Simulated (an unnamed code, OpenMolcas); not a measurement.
# How long does CCSD(T) take for CH2OSSi?

CH2OSSi (SMILES O=C1[SiH2]S1) has 6 atoms, and is taken here as neutral and with spin multiplicity 1. A run at the CCSD(T)/def2-TZVPP level (174 basis functions) needed 26 s in the unnamed code, on 2 threads of an Arm Neoverse V2.

Neighbour distances include: Si–S 2.12 Å, C–S 1.86 Å, Si–C 1.84 Å, C–O 1.18 Å. Single points, computed with the unnamed code. Each run used 2 threads of an Arm Neoverse V2.

| Method | Basis | Energy (hartree) | Correlation energy (hartree) | HOMO–LUMO gap (eV) | Dipole (D) | Wall time | Notes |
| --- | --- | --- | --- | --- | --- | --- | --- |
| LDA | def2-TZVPP (174 functions) | −798.86191 | – | 3.19 | – | 0.85 s |  |
| revPBE-D4 | def2-TZVPP (174 functions) | −802.13088 | – | 3.27 | – | 1.4 s |  |
| B97M-V | def2-TZVPP (174 functions) | −802.07664 | – | 3.76 | – | 6.0 s |  |
| r²SCAN-D4 | def2-TZVPP (174 functions) | −802.16445 | – | 3.62 | 2.89 | 3.5 s | also forces |
| HSE06-D4 | def2-TZVPP (174 functions) | −801.86999 | – | 4.66 | – | 2.2 s |  |
| PBE0-D4 | def2-TZVPP (174 functions) | −801.88909 | – | 5.44 | – | 1.9 s |  |
| r²SCANh-D4 | def2-TZVPP (174 functions) | −802.15069 | – | 4.43 | – | 3.9 s |  |
| PBE-QIDH | def2-TZVPP (174 functions) | −801.68973 | – | – | – | 3.5 s | 12 frozen orbitals |
| MP2 | def2-QZVPP (314 functions) | −801.15188 | −0.72613 | – | – | 9.5 s | 12 frozen orbitals |
| RPA@PBE | def2-TZVPP (174 functions) | −801.43548 | −1.09424 | – | – | 3.0 s | 12 frozen orbitals |
| CCSD(T) | def2-TZVPP (174 functions) | −801.13412 | −0.73336 | – | – | 26 s | 12 frozen orbitals |

On like hardware and at like settings, PBE-QIDH/def2-TZVPP took about 2.4 times as long as revPBE-D4/def2-TZVPP, RPA@PBE/def2-TZVPP about 2.0 times and CCSD(T)/def2-TZVPP about 18 times. No ratio to revPBE-D4/def2-TZVPP is drawn for r²SCAN-D4/def2-TZVPP or MP2/def2-QZVPP, since the runs differ in settings.

Another geometry was used too. Neighbour distances include: Si–S 2.18 Å, C–S 1.80 Å, Si–C 1.86 Å, C–O 1.19 Å. Single points, computed with OpenMolcas 26.06. Each one ran with 1 thread of an Intel Xeon 6975P-C (Granite Rapids).

| Method | Basis | Energy (hartree) | Correlation energy (hartree) | HOMO–LUMO gap (eV) | Dipole (D) | Notes |
| --- | --- | --- | --- | --- | --- | --- |
| PBE | 6-311+G** (116 functions) | −801.80824 | – | 3.38 | 3.38 | also forces |
| HF | def2-SVP (74 functions) | −800.01379 | – | 12.11 | 4.34 | also forces |
| PBE0 | def2-SVP (74 functions) | −801.50574 | – | 5.68 | 3.42 | also forces |
| CCSD | 6-31G (48 functions) | −800.47704 | −0.34670 | – | – | 12 frozen orbitals |

The CCSD(T)/def2-TZVPP run was launched with `dft run in.yaml --threads 2 --pin off --events-out ev --progress --plain --max-ram 4352MiB`.

Each time is the wall time of a single run on a host shared with other jobs, which makes it rough. The times of the unnamed code are those of a development build of December 2026. Unless noted, its times include a search for a lower state from other starts. Results belong to these settings; their convergence is not shown here.
